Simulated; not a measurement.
# Timings for P12: PBE, r²SCAN and more

The system is a slab of composition P12. A relaxation of the atoms and part of the cell at the r²SCAN-D3(BJ) level (12 atoms, 10×8×1 k mesh) finished in 2.5 min, on 8 threads of an Arm Neoverse V2. Every run below took under five minutes.

Starting cell: 12 atoms, edges of 3.311, 4.256 and 44.704 Å, angles of 90°. Relaxations of the atoms and part of the cell, run with an electronic-structure code. Settings: a 10×8×1 k mesh; no spin polarisation. Each one ran with 8 threads of an Arm Neoverse V2.

| Method | Basis | Gap (eV) | Wall time |
| --- | --- | --- | --- |
| PBE | PAW (an earlier set), 420 eV | 0.42 | 2.2 min |
| PBEsol | PAW (an earlier set), 420 eV | 0.08 | 55 s |
| r²SCAN-D3(BJ) | PAW (an earlier set), 500 eV | 0.37 | 2.5 min |

No ratio to PBE is drawn for r²SCAN-D3(BJ), since the runs differ in settings.

The r²SCAN-D3(BJ) run was launched with `dft run input.yaml --threads 8 --pin off --max-ram 22528MiB --backend cpu --events-out ev --progress --plain --runs-dir out`.

Each time is the wall time of a single run on a host shared with other jobs, which makes it rough. The program was a development build of December 2026, and later builds may differ in speed. Gaps lie between the cell's highest filled and lowest empty level on the k mesh. The results hold for the settings shown, and need not be converged.
